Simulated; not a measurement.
# CH8Al2Si at 2 levels of theory: results, times and hardware

CH8Al2Si has 12 atoms, and is taken here as neutral and with spin multiplicity 1. A run at the r²SCAN-D4/def2-SVP level (108 basis functions) finished in 1.3 s, on 2 threads of an Intel Xeon 6975P-C (Granite Rapids). Every run below took under ten seconds.

Neighbour distances: Al–Si 2.45 Å, Si–C 1.94 Å, Al–H 1.56 to 1.57 Å, C–H 1.09 Å. No bond of normal length joins CH7Al2Si and H, which come within 1.94 Å. Single points, run with an electronic-structure code. Each one ran with 2 threads of an Intel Xeon 6975P-C (Granite Rapids).

| Method | Basis | Energy (hartree) | HOMO–LUMO gap (eV) | Wall time | Notes |
| --- | --- | --- | --- | --- | --- |
| r²SCAN-D4 | def2-SVP (108 functions) | −816.79246 | 1.71 | 1.3 s | no search from other starts |
| HF | STO-3G (40 functions) | −805.56573 | – | 0.16 s |  |

No ratio is drawn from the two times, since the runs differ in settings.

The r²SCAN-D4/def2-SVP run was launched with `dft run input.yaml --threads 2 --pin off --max-ram 4350MiB --events-out events.jsonl --progress --plain --runs-dir runs`.

Each time is the wall time of a single run on a shared host, where other jobs can slow it. The program was a development build of December 2026, and later builds may differ in speed. Unless noted, its times include a search for a lower state from other starts. Results belong to these settings; their convergence is not shown here.
